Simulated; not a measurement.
What MP2 and CCSD(T) cost for C2H6NNa

C2H6NNa has 10 atoms, and is taken here with a charge of +1 and with spin multiplicity 2. A run at the CCSD(T)/def2-SVP level (87 basis functions) took 33 s, on 2 threads of an Intel Xeon at 2.5 GHz (Skylake/Cascade Lake). Every run below took under a minute.

Neighbour distances include: Na–N 2.30 Å, C–N 1.32 Å, C–C 1.41 Å, N–H 1.03 Å. No bond of normal length joins C2H4NNa and H2, which come within 2.55 Å. Single points, run with an electronic-structure code. Settings: unrestricted. Each one ran with 2 threads of an Intel Xeon at 2.5 GHz (Skylake/Cascade Lake).

Method   Basis                       Energy (hartree)  Correlation energy (hartree)  Wall time  Notes
MP2      def2-TZVPP (209 functions)  −296.05508        −0.68168                      13 s       4 frozen orbitals
CCSD(T)  def2-SVP (87 functions)     −295.65337        −0.48895                      33 s       4 frozen orbitals

No ratio is drawn from the two times, since the runs differ in settings. ⟨S²⟩ of the unrestricted determinant reaches 0.93, against 0.75 for a pure spin state.

The CCSD(T)/def2-SVP run was launched with:
    dft run input.yaml --threads 2 --pin off --max-ram 4350MiB --events-out events.jsonl --progress --plain --runs-dir runs

Each time is the wall time of a single run on a host shared with other jobs, which makes it rough. The times of the program are those of a development build of December 2026. Unless noted, its times include a search for a lower state from other starts. Results belong to these settings; their convergence is not shown here.
